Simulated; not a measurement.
# CH6AlSi2 at 2 levels of theory: results, times and hardware

CH6AlSi2 (SMILES C[SiH]1[AlH][SiH+]1) has 10 atoms, and is taken here with a charge of +1 and with spin multiplicity 1. A run at the r²SCAN-D4/def2-SVP level (98 basis functions) took 3.9 s, on 1 thread of an Intel Xeon at 2.7 GHz. Every run below took under ten seconds.

Neighbour distances include: Si–Si 2.43 Å, Al–Si 2.39 to 2.71 Å, Si–C 1.90 Å, Si–H 1.49 to 1.55 Å. Single points, computed with an electronic-structure code. Hardware for each run: 1 thread of an Intel Xeon at 2.7 GHz.
- r²SCAN-D4 (def2-SVP, 98 functions; no search from other starts): 3.9 s; energy −862.40254 hartree, HOMO–LUMO gap 2.32 eV
- HF (STO-3G, 38 functions): 0.55 s; energy −850.88904 hartree

No cost ratio is given, since the runs differ in settings.

The r²SCAN-D4/def2-SVP run was launched with `dft run input.yaml --threads 1 --pin off --max-ram 2610MiB --events-out events.jsonl --progress --plain --runs-dir runs`.

Times are wall-clock times, each measured once on a shared host, where other jobs can slow it. The program was a development build of December 2026, and later builds may differ in speed. Unless noted, its times include a search for a lower state from other starts. The results hold for the settings shown, and need not be converged.
